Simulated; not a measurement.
Timings for GaBHOF: ωB97X-V and r²SCAN50

GaBHOF (SMILES F[B]1[O][GaH]1) has 5 atoms, and is taken here as neutral and with spin multiplicity 3, which need not be its ground state. A run at the r²SCAN50-D3(BJ)/x2c-TZVPPall level (155 basis functions) took 18 s, on 2 threads of an Arm Neoverse V1.

Neighbour distances include: Ga–O 1.99 Å, Ga–B 1.84 Å, B–F 1.54 Å, B–O 1.31 Å. The geometry need not be a minimum. Single point, run with an electronic-structure code. Settings: x2c-TZVPPall (155 functions); unrestricted. r²SCAN50-D3(BJ) took 18 s on 2 threads of an Arm Neoverse V1. Result: energy −2144.30080 hartree.

Another geometry was used too. Neighbour distances include: Ga–O 1.95 Å, Ga–B 1.78 Å, B–F 1.43 Å, B–O 1.57 Å. The geometry need not be a minimum. Single point, computed with an electronic-structure code. Settings: cc-pVDZ (74 functions); unrestricted. ωB97X-V took 21 s on 2 threads of an Arm Neoverse V1. Result: energy −2124.97704 hartree.

The r²SCAN50-D3(BJ)/x2c-TZVPPall run was launched with:
    dft run in.yaml --threads 2 --pin off --events-out ev --progress --plain --max-ram 4352MiB

Each time is the wall time of a single run on a host shared with other jobs, which makes it rough. The program was a development build of December 2026, and later builds may differ in speed. Unless noted, its times include a search for a lower state from other starts. The results hold for the settings shown, and need not be converged.
